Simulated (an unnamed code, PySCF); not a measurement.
# C3H6BF3Si at 4 levels of theory: results, times and hardware

C3H6BF3Si (SMILES C=C(CB(F)F)[SiH2]F) has 14 atoms, and is taken here as neutral and with spin multiplicity 1. A run at the CCSD(T)/def2-SVP level (146 basis functions) needed 38 s in the unnamed code, on 4 threads of an Arm Neoverse V2.

Neighbour distances include: Si–F 1.64 Å, Si–C 1.87 Å, B–F 1.32 Å, C–C 1.34 to 1.51 Å. Single points, run with the unnamed code. Each run used 4 threads of an Arm Neoverse V2.

| Method | Basis | Energy (hartree) | Correlation energy (hartree) | Wall time | Notes |
| --- | --- | --- | --- | --- | --- |
| MP2 | def2-TZVPP (343 functions) | −730.86375 | −1.44746 | 9.0 s | 12 frozen orbitals |
| CCSD(T) | def2-SVP (146 functions) | −729.99051 | −1.21447 | 38 s | 12 frozen orbitals |

No cost ratio is given, since the runs differ in settings.

Another geometry was used too. Neighbour distances include: Si–F 1.62 Å, Si–C 1.89 Å, B–F 1.32 Å, C–C 1.33 to 1.51 Å. NMR calculation with field gradients and fields on a grid, computed with PySCF 2.14.0 (with in-house routines). Settings: pcSseg-1 (173 functions); density fitting; PBE0. Result: mean C shielding 82.9 ppm, mean H shielding 27.16 ppm, HOMO–LUMO gap 7.28 eV.

Another geometry was used too. Neighbour distances include: Si–F 1.61 Å, Si–C 1.89 Å, B–F 1.32 Å, C–C 1.33 to 1.52 Å. Single point, computed with the unnamed code. Settings: def2-SVP (146 functions); no search from other starts. r²SCAN-D4 took 1.8 s on 4 threads of an Arm Neoverse V2. Result: energy −731.29571 hartree.

The CCSD(T)/def2-SVP run was launched with `dft run input.yaml --threads 4 --pin off --max-ram 7830MiB --events-out events.jsonl --progress --plain --runs-dir runs`.

Times are wall-clock times, each measured once on a shared host, where other jobs can slow it. The unnamed code was a development build of December 2026, and later builds may differ in speed. Unless noted, its times include a search for a lower state from other starts. Results belong to these settings; their convergence is not shown here.
